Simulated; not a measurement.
# Timings for GaGeH4F: BLYP, CCSD(T) and more

GaGeH4F (SMILES [F][GeH2][GaH2]) has 7 atoms, and is taken here as neutral and with spin multiplicity 1. A run at the CCSD(T)/def2-QZVPP level (355 basis functions) took 14 s, on one NVIDIA H100 GPU and 2 threads of an AMD EPYC 7R13 (Zen 3). Every run below took under a minute.

Neighbour distances: Ga–Ge 2.45 Å, Ge–F 1.76 Å, Ge–H 1.54 Å, Ga–H 1.57 Å. Single points, computed with an electronic-structure code.

| Method | Basis | Energy (hartree) | Correlation energy (hartree) | HOMO–LUMO gap (eV) | Dipole (D) | Wall time | Hardware | Notes |
| --- | --- | --- | --- | --- | --- | --- | --- | --- |
| BLYP-D4 | def2-TZVPP (183 functions) | −4104.28884 | – | 3.41 | – | 1.6 s | 2 threads, AMD EPYC 7R13 (Zen 3) |  |
| revPBE-D4 | def2-TZVPP (183 functions) | −4103.84320 | – | 3.54 | – | 1.6 s | 2 threads, AMD EPYC 7R13 (Zen 3) |  |
| B97M-V | def2-TZVPP (183 functions) | −4103.37946 | – | 3.87 | – | 6.5 s | 2 threads, AMD EPYC 7R13 (Zen 3) |  |
| r²SCAN-D4 | def2-TZVPP (183 functions) | −4104.10656 | – | 3.99 | 2.23 | 3.5 s | 2 threads, AMD EPYC 7R13 (Zen 3) | also forces |
| CAM-B3LYP-D4 | def2-TZVPP (183 functions) | −4104.38894 | – | 7.56 | – | 3.3 s | 2 threads, AMD EPYC 7R13 (Zen 3) |  |
| HSE06-D4 | def2-TZVPP (183 functions) | −4103.55208 | – | 4.64 | – | 3.0 s | 2 threads, AMD EPYC 7R13 (Zen 3) |  |
| PBE0-D4 | def2-TZVPP (183 functions) | −4103.55693 | – | 5.40 | – | 2.6 s | 2 threads, AMD EPYC 7R13 (Zen 3) |  |
| B2PLYP | def2-TZVPP (183 functions) | −4103.37780 | – | – | – | 4.2 s | 2 threads, AMD EPYC 7R13 (Zen 3) | 19 frozen orbitals |
| RPA@PBE | def2-TZVPP (183 functions) | −4101.54417 | −1.16748 | – | – | 3.4 s | 2 threads, AMD EPYC 7R13 (Zen 3) | 19 frozen orbitals |
| CCSD(T) | def2-TZVPP (183 functions) | −4101.23043 | −0.77927 | – | – | 3.3 s | 1 × NVIDIA H100 + 2 threads, AMD EPYC 7R13 (Zen 3) | 19 frozen orbitals |
| CCSD(T) | def2-QZVPP (355 functions) | −4101.82155 | −1.28230 | – | – | 14 s | 1 × NVIDIA H100 + 2 threads, AMD EPYC 7R13 (Zen 3) | 19 frozen orbitals |

At the same numerical settings on the same kind of machine, PBE0-D4/def2-TZVPP took about 1.6 times as long as BLYP-D4/def2-TZVPP, B2PLYP/def2-TZVPP about 2.6 times and RPA@PBE/def2-TZVPP about 2.1 times. No ratio to BLYP-D4/def2-TZVPP is drawn for r²SCAN-D4/def2-TZVPP, CCSD(T)/def2-TZVPP or CCSD(T)/def2-QZVPP, since the runs differ in hardware or settings.

The CCSD(T)/def2-QZVPP run was launched with `dft run in.yaml --threads 2 --pin off --events-out ev --progress --plain --max-ram 31744MiB --backend cuda --devices 0, --max-vram 18GiB`.

Times are wall-clock times, each measured once on a shared host, where other jobs can slow it. Other jobs may have used the GPU too. The program was a development build of December 2026, and later builds may differ in speed. Unless noted, its times include a search for a lower state from other starts. The results hold for the settings shown, and need not be converged.
